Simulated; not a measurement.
# CH3CuNSe at 2 levels of theory: results, times and hardware

CH3CuNSe has 7 atoms, and is taken here with a charge of −1 and with spin multiplicity 1. A run at the r²SCAN-D4/def2-SVPD level (139 basis functions) finished in 3.3 s, on 2 threads of an Arm Neoverse V2.

Neighbour distances include: Cu–N 1.75 Å, C–N 1.15 Å, Se–H 1.38 Å, Cu–H 1.47 Å. No bond of normal length joins CH2CuN and HSe, which come within 2.41 Å. Single points, run with an electronic-structure code. Hardware for each run: 2 threads of an Arm Neoverse V2.

| Method | Basis | Energy (hartree) | Wall time | Notes |
| --- | --- | --- | --- | --- |
| r²SCAN-D4 | def2-SVPD (139 functions) | −4136.12250 | 3.3 s | no search from other starts |
| HF | STO-3G (49 functions) | −4086.52372 | 2.6 s |  |

No cost ratio is given, since the runs differ in settings.

The r²SCAN-D4/def2-SVPD run was launched with `dft run input.yaml --threads 2 --pin off --max-ram 4350MiB --events-out events.jsonl --progress --plain --runs-dir runs`.

Each time is the wall time of a single run on a host shared with other jobs, which makes it rough. The program was a development build of December 2026, and later builds may differ in speed. Unless noted, its times include a search for a lower state from other starts. The results hold for the settings shown, and need not be converged.
